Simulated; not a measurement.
# Timings for SiNH2OCl: r²SCAN, CCSD(T) and more

SiNH2OCl (SMILES Cl[SiH]1NO1) has 6 atoms, and is taken here as neutral and with spin multiplicity 1. A run at the CCSD(T)/def2-TZVP level (148 basis functions) finished in 64 s, on 1 thread of an Intel Xeon at 2.5 GHz (Skylake/Cascade Lake). Every run below took under five minutes.

Neighbour distances include: Si–Cl 1.99 Å, Si–O 1.63 Å, Si–N 1.72 Å, N–O 1.50 Å. Single points, computed with an electronic-structure code. Each run used 1 thread of an Intel Xeon at 2.5 GHz (Skylake/Cascade Lake).

| Method | Basis | Energy (hartree) | Wall time | Notes |
| --- | --- | --- | --- | --- |
| r²SCAN-D4 | def2-SVP (74 functions) | −880.39430 | 4.5 s | no search from other starts |
| HF | STO-3G (30 functions) | −868.90438 | 0.96 s |  |

No cost ratio is given, since the runs differ in settings. A busy host probably lengthened the run of r²SCAN-D4/def2-SVP.

Another geometry was used too. Neighbour distances include: Si–Cl 2.05 Å, Si–O 1.65 Å, Si–N 1.74 Å, N–O 1.60 Å. Single point, computed with an electronic-structure code. Settings: def2-TZVP (148 functions). CCSD(T) (12 frozen orbitals) took 64 s on 1 thread of an Intel Xeon at 2.5 GHz (Skylake/Cascade Lake). Result: energy −879.77902 hartree, correlation energy −0.80151 hartree.

The CCSD(T)/def2-TZVP run was launched with `dft run input.yaml --threads 1 --pin off --max-ram 2610MiB --events-out events.jsonl --progress --plain --runs-dir runs`.

Times are wall-clock times, each measured once on a shared host, where other jobs can slow it. The times of the program are those of a development build of December 2026. Unless noted, its times include a search for a lower state from other starts. The results hold for the settings shown, and need not be converged.
